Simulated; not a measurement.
# Timings for AlN2H: PBE, B2PLYP and more

AlN2H has 4 atoms, and is taken here as neutral and with spin multiplicity 1. A run at the B2PLYP/def2-QZVPP level (214 basis functions) needed 35 s, on 1 thread of an Arm Neoverse V2.

Neighbour distances: Al–N 1.88 Å, N–N 1.30 Å, N–H 1.03 Å. Single points, computed with an electronic-structure code.

| Method | Basis | Energy (hartree) | Correlation energy (hartree) | Wall time | Hardware | Notes |
| --- | --- | --- | --- | --- | --- | --- |
| BLYP | def2-QZVPP (214 functions) | −352.49325 | – | 43 s | 1 thread, Arm Neoverse V2 | unrestricted |
| PBE | def2-QZVPP (214 functions) | −352.24154 | – | 43 s | 1 thread, Arm Neoverse V2 | unrestricted |
| B97M-V | def2-QZVPP (214 functions) | −352.41487 | – | 2.1 min | 1 thread, Arm Neoverse V2 | unrestricted |
| r²SCAN | def2-QZVPP (214 functions) | −352.40654 | – | 89 s | 1 thread, Arm Neoverse V2 | unrestricted |
| HF | def2-QZVPP (214 functions) | −351.38357 | – | 28 s | 1 thread, Arm Neoverse V2 | unrestricted |
| B3LYP | def2-QZVPP (214 functions) | −352.52245 | – | 42 s | 1 thread, Arm Neoverse V2 | unrestricted |
| PBE0 | def2-QZVPP (214 functions) | −352.25492 | – | 25 s | 1 thread, Arm Neoverse V2 | unrestricted |
| ωB97M-V | def2-QZVPP (214 functions) | −352.44961 | – | 71 s | 1 thread, Arm Neoverse V2 | unrestricted |
| B2PLYP | def2-QZVPP (214 functions) | −352.30564 | – | 35 s | 1 thread, Arm Neoverse V2 | 7 frozen orbitals; unrestricted |
| MP2 | def2-SVPD (72 functions) | −351.50700 | −0.36571 | 6.0 s | 1 thread, Intel Xeon at 2.5 GHz | 7 frozen orbitals |
| RPA@PBE | cc-pVDZ (51 functions) | −351.86340 | −0.57627 | 23 s | 1 thread, Intel Xeon at 2.5 GHz | 7 frozen orbitals; unrestricted |
| CCSD(T) | cc-pVDZ (51 functions) | −351.70512 | −0.37600 | 2.3 min | 1 thread, Intel Xeon at 2.5 GHz | 7 frozen orbitals; unrestricted; also forces |
| CCSDT(Q) | cc-pVDZ (51 functions) | −351.70585 | −0.39774 | 56 s | 1 thread, Intel Xeon at 2.5 GHz | 7 frozen orbitals |

No ratio to PBE/def2-QZVPP is drawn for the higher levels, because of different hardware or settings or searches for a lower state. ⟨S²⟩ of the unrestricted determinant reaches 0.89, against 0.00 for a pure spin state. The T1 diagnostic reaches 0.054, so coupled cluster is less dependable here than usual.

The B2PLYP/def2-QZVPP run was launched with `dft run in.yaml --threads 1 --pin off --events-out ev --progress --plain --max-ram 2393MiB`.

Each time is the wall time of a single run on a shared host, where other jobs can slow it. The program was a development build of December 2026, and later builds may differ in speed. Unless noted, its times include a search for a lower state from other starts. Results belong to these settings; their convergence is not shown here.
